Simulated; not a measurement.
# The cost of calculations on C2H5ISi

C2H5ISi has 9 atoms, and is taken here with a charge of +1 and with spin multiplicity 2. A run at the ωB97M-V/def2-SVP level (97 basis functions) finished in 18 s, on 4 threads of an Arm Neoverse V1. Every run below took under a minute.

Neighbour distances include: Si–I 2.42 Å, Si–C 1.84 Å, C–C 1.56 Å, Si–H 1.48 Å. Single point with forces, computed with an electronic-structure code. Settings: def2-SVP (97 functions); unrestricted; core potential. ωB97M-V took 18 s on 4 threads of an Arm Neoverse V1. Result: energy −665.84157 hartree.

Another geometry was used too. Neighbour distances include: Si–I 2.39 Å, Si–C 1.86 to 1.90 Å, C–C 1.60 Å, Si–H 1.43 Å. The geometry need not be a minimum. Single point, computed with an electronic-structure code. Settings: STO-3G (51 functions); unrestricted. BHLYP took 1.4 s on 4 threads of an Arm Neoverse V1. Result: energy −7217.13954 hartree.

The ωB97M-V/def2-SVP run was launched with `dft run in.yaml --threads 4 --pin off --events-out ev --progress --plain --max-ram 10444MiB`.

Times are wall-clock times, each measured once on a host shared with other jobs, which makes it rough. The times of the program are those of a development build of December 2026. Unless noted, its times include a search for a lower state from other starts. Results belong to these settings; their convergence is not shown here.
